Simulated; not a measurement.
# GeSi22O48 at 3 levels of theory: results, times and hardware

The system is a supercell of composition GeSi22O48 with a charge of −4 per cell. A run at the HSE06 level (71 atoms, 1×1×1 k mesh) took 6.8 s, on one NVIDIA H100 GPU and 4 threads of an AMD EPYC 7R13 (Zen 3). Every run below took under ten seconds.

Cell: 71 atoms, edges of 10.042, 10.042 and 11.019 Å, angles of 90°, 90° and 120°, 13.55 Å³ per atom. Single points with forces, run with an electronic-structure code. Settings: no spin polarisation. Hardware for each run: one NVIDIA H100 GPU and 4 threads of an AMD EPYC 7R13 (Zen 3).
- PBE (plane waves to 420 eV with PAW (an earlier set); 1×1×1 shifted mesh): 2.3 s; gap 3.74 eV, largest force 0.033 eV/Å
- r²SCAN (plane waves to 500 eV with PAW (an earlier set); 1×1×1 mesh): 2.6 s; gap 3.52 eV, largest force 0.650 eV/Å
- HSE06 (plane waves to 420 eV with PAW (an earlier set); 1×1×1 mesh): 6.8 s; gap 4.65 eV, largest force 0.862 eV/Å

No ratio to PBE is drawn for r²SCAN or HSE06, since the runs differ in settings.

Each time is the wall time of a single run on a shared host, where other jobs can slow it. Other jobs may have used the GPU too. The program was a development build of December 2026, and later builds may differ in speed. Gaps lie between the cell's highest filled and lowest empty level on the k mesh. The 1×1×1 mesh is coarse, and a denser one would cost more. Results belong to these settings; their convergence is not shown here.
